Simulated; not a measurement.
NH6S at 11 levels of theory: results, times and hardware

NH6S (SMILES S.[NH4+]) has 8 atoms, and is taken here with a charge of +1 and with spin multiplicity 1. A run at the CCSD(T)/def2-TZVPPD level (190 basis functions) took 10 s, on 2 threads of an AMD EPYC 9R45 (Zen 5). Every run below took under a minute.

Neighbour distances: S–H 1.34 Å, N–H 1.02 to 1.07 Å. No bond of normal length joins NH4 and H2S, which come within 2.16 Å. Single points, run with an electronic-structure code. Hardware for each run: 2 threads of an AMD EPYC 9R45 (Zen 5).

Method     Basis                        Energy (hartree)  Correlation energy (hartree)  HOMO–LUMO gap (eV)  Wall time  Notes
PBE-D4     def2-TZVPPD (190 functions)  −456.10464        –                             –                   0.80 s
revPBE-D4  def2-TZVPPD (190 functions)  −456.27200        –                             –                   0.80 s
B97M-V     def2-TZVPPD (190 functions)  −456.23556        –                             –                   2.5 s
r²SCAN-D4  def2-TZVPPD (190 functions)  −456.28756        –                             –                   1.2 s
HF         STO-3G (20 functions)        −450.20619        –                             –                   0.10 s
B3LYP-D4   def2-TZVPPD (190 functions)  −456.37989        –                             –                   1.1 s
HSE06-D4   def2-TZVPPD (190 functions)  −456.13404        –                             –                   1.1 s
PBE0-D4    def2-TZVPPD (190 functions)  −456.14501        –                             7.36                1.0 s
B2PLYP     def2-TZVPPD (190 functions)  −456.17242        –                             –                   1.8 s      6 frozen orbitals
MP2        def2-QZVPPD (340 functions)  −455.76076        −0.45828                      –                   4.5 s      6 frozen orbitals
CCSD(T)    def2-TZVPPD (190 functions)  −455.77098        −0.48211                      –                   10 s       6 frozen orbitals

With matching settings and hardware, PBE0-D4/def2-TZVPPD took about 0.39 times as long as B97M-V/def2-TZVPPD, B2PLYP/def2-TZVPPD about 0.69 times and CCSD(T)/def2-TZVPPD about 3.9 times. A ratio under one can come from fewer iterations or a quieter host. No ratio to B97M-V/def2-TZVPPD is drawn for MP2/def2-QZVPPD, since the runs differ in settings.

The CCSD(T)/def2-TZVPPD run was launched with:
    dft run in.yaml --threads 2 --pin off --events-out ev --progress --plain --max-ram 5222MiB

Times are wall-clock times, each measured once on a shared host, where other jobs can slow it. The times of the program are those of a development build of December 2026. Unless noted, its times include a search for a lower state from other starts. The results hold for the settings shown, and need not be converged.
